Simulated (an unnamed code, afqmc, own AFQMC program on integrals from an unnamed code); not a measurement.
B2S at 12 levels of theory: results, times and hardware

B2S has 3 atoms, and is taken here as neutral and with spin multiplicity 1. A run at the CCSD(T)/def2-QZVPP level (184 basis functions) finished in 13 s in the unnamed code, on 1 thread of an Arm Neoverse V2.

Neighbour distances: B–S 1.84 Å. Single points, run with the unnamed code.

Method    Basis                       Energy (hartree)  Correlation energy (hartree)  Wall time  Hardware                   Notes
BLYP      def2-QZVPP (184 functions)  −447.73043        –                             11 s       1 thread, Arm Neoverse V2  unrestricted
PBE       def2-QZVPP (184 functions)  −447.48922        –                             11 s       1 thread, Arm Neoverse V2  unrestricted
B97M-V    def2-QZVPP (184 functions)  −447.66619        –                             18 s       1 thread, Arm Neoverse V2  unrestricted
r²SCAN    def2-QZVPP (184 functions)  −447.67289        –                             36 s       1 thread, Arm Neoverse V2  unrestricted
HF        def2-QZVPP (184 functions)  −446.77540        –                             20 s       1 thread, Arm Neoverse V2  unrestricted
B3LYP     def2-QZVPP (184 functions)  −447.76283        –                             14 s       1 thread, Arm Neoverse V2  unrestricted
PBE0      def2-QZVPP (184 functions)  −447.52183        –                             29 s       1 thread, Arm Neoverse V2  unrestricted
ωB97M-V   def2-QZVPP (184 functions)  −447.70499        –                             16 s       1 thread, Arm Neoverse V2  unrestricted
B2PLYP    def2-QZVPP (184 functions)  −447.56675        –                             38 s       1 thread, Arm Neoverse V2  7 frozen orbitals; unrestricted
CCSD(T)   def2-QZVPP (184 functions)  −447.15970        −0.39487                      13 s       1 thread, Arm Neoverse V2  7 frozen orbitals
CCSDT(Q)  cc-pVDZ (46 functions)      −447.04751        −0.30940                      9.0 s      1 thread, Arm Neoverse V1  7 frozen orbitals

No ratio to PBE/def2-QZVPP is drawn for the higher levels, because of different hardware or settings or searches for a lower state. ⟨S²⟩ of the unrestricted determinant reaches 0.86, against 0.00 for a pure spin state.

The geometry is the same as above. Single point, computed with afqmc (an in-house AFQMC program). Settings: cc-pVDZ (46 functions); 12 correlated electrons; integrals made beforehand. AFQMC/HF (phaseless, with the HF trial state; statistical error 3.57 millihartree) result: energy −447.04860 hartree.

The CCSD(T)/def2-QZVPP run was launched with:
    dft run in.yaml --threads 1 --pin off --events-out ev --progress --plain --max-ram 2393MiB

Times are wall-clock times, each measured once on a host shared with other jobs, which makes it rough. The times of the unnamed code are those of a development build of December 2026. Unless noted, its times include a search for a lower state from other starts. The results hold for the settings shown, and need not be converged.
